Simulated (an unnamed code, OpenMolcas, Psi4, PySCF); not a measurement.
Timings for HfHOCl3: PBE, CCSD(T) and more

HfHOCl3 (SMILES [OH][Hf]([Cl])([Cl])[Cl]) has 6 atoms, and is taken here as neutral and with spin multiplicity 1. A run at the CCSD(T)/def2-TZVPP level (227 basis functions) finished in 3.1 min in the unnamed code, on 4 threads of an Arm Neoverse V1.

Neighbour distances: Hf–Cl 2.34 Å, Hf–O 1.88 Å, O–H 0.95 Å. Single points, run with the unnamed code.

Method      Basis                        Energy (hartree)  Correlation energy (hartree)  HOMO–LUMO gap (eV)  Dipole (D)  Wall time  Hardware                    Notes
LDA         def2-TZVPP (227 functions)   −1499.74295       –                             5.58                –           1.3 s      4 threads, Arm Neoverse V1  core potential
revPBE-D4   def2-TZVPP (227 functions)   −1504.63061       –                             5.72                –           2.3 s      4 threads, Arm Neoverse V1  core potential
B97M-V      def2-TZVPP (227 functions)   −1504.48330       –                             6.39                –           11 s       4 threads, Arm Neoverse V1  core potential
r²SCAN-D4   def2-TZVPP (227 functions)   −1504.75430       –                             6.25                2.86        6.0 s      4 threads, Arm Neoverse V1  core potential; also forces
HF          x2c-TZVPall (229 functions)  −16533.77818      –                             –                   –           43 s       1 thread, Arm Neoverse V2   scalar-relativistic
HSE06-D4    def2-TZVPP (227 functions)   −1504.28159       –                             7.12                –           4.2 s      4 threads, Arm Neoverse V1  core potential
PBE0-D4     def2-TZVPP (227 functions)   −1504.30927       –                             7.90                –           3.7 s      4 threads, Arm Neoverse V1  core potential
r²SCANh-D4  def2-TZVPP (227 functions)   −1504.72688       –                             7.05                –           7.0 s      4 threads, Arm Neoverse V1  core potential
B2PLYP      def2-TZVPP (227 functions)   −1504.31567       –                             –                   –           6.0 s      4 threads, Arm Neoverse V1  16 frozen orbitals; core potential
MP2         def2-QZVPP (378 functions)   −1503.12997       −1.24657                      –                   –           13 s       4 threads, Arm Neoverse V1  16 frozen orbitals; core potential
RPA@PBE     def2-TZVPP (227 functions)   −1503.50542       −1.74046                      –                   –           6.0 s      4 threads, Arm Neoverse V1  16 frozen orbitals; core potential
CCSD(T)     def2-TZVPP (227 functions)   −1503.04787       −1.20665                      –                   –           3.1 min    4 threads, Arm Neoverse V1  16 frozen orbitals; core potential

With matching settings and hardware, B2PLYP/def2-TZVPP took about 4.6 times as long as LDA/def2-TZVPP, RPA@PBE/def2-TZVPP about 4.6 times and CCSD(T)/def2-TZVPP about 140 times. No ratio to LDA/def2-TZVPP is drawn for r²SCAN-D4/def2-TZVPP or MP2/def2-QZVPP, since the runs differ in settings.

The geometry is the same as above. Single points, computed with Psi4 1.11. Settings: def2-SVP (105 functions); core potential.

Method   Energy (hartree)  Correlation energy (hartree)  HOMO–LUMO gap (eV)  Dipole (D)  Notes
revPBE   −1504.03598       –                             5.73                3.00
M06-L    −1504.30834       –                             6.25                3.13
HF       −1501.25651       –                             14.54               3.08        density fitting
ωB97M-V  −1504.11029       –                             12.24               3.04
B2PLYP   −1503.63282       –                             –                   –           16 frozen orbitals; density fitting for correlation
MP2      −1502.05629       −0.79966                      –                   –           16 frozen orbitals
MP3      −1502.07818       −0.82155                      –                   –           16 frozen orbitals
CCSD(T)  −1502.11038       −0.85375                      –                   –           16 frozen orbitals

MP2 gives 94 % of the correlation energy of CCSD(T).

The geometry is the same as above. Single points, computed with OpenMolcas 26.06. Settings: def2-SVP (105 functions); core potential. Each one ran with 1 thread of an Arm Neoverse V1.

Method   Energy (hartree)  Correlation energy (hartree)  HOMO–LUMO gap (eV)  Dipole (D)  Notes
PBE      −1503.64523       –                             5.71                2.98        also forces
r²SCAN   −1504.17753       –                             6.26                3.08        also forces
HF       −1501.25663       –                             14.54               3.08        also forces
PBE0     −1503.72366       –                             7.92                3.03        also forces
B2PLYP   −1503.63277       –                             –                   –           16 frozen orbitals
MP2      −1502.05629       −0.79966                      –                   –           16 frozen orbitals
CCSD(T)  −1502.11038       −0.85375                      –                   –           16 frozen orbitals; Cholesky decomposition

The geometry is the same as above. Single points, computed with PySCF 2.14.0. Settings: def2-SVP (105 functions); core potential.

Method  Energy (hartree)  HOMO–LUMO gap (eV)  Dipole (D)  Notes
SVWN5   −1499.17723       5.65                2.98        also forces
TPSS    −1504.34890       5.94                3.08        also forces
HF      −1501.25663       14.54               3.08        also forces
PBE0    −1503.72365       7.92                3.03        also forces
B2PLYP  −1503.63277       –                   –           16 frozen orbitals

The CCSD(T)/def2-TZVPP run was launched with:
    dft run in.yaml --threads 4 --pin off --events-out ev --progress --plain --max-ram 10444MiB

Times are wall-clock times, each measured once on a host shared with other jobs, which makes it rough. The unnamed code was a development build of December 2026, and later builds may differ in speed. Unless noted, its times include a search for a lower state from other starts. The results hold for the settings shown, and need not be converged.
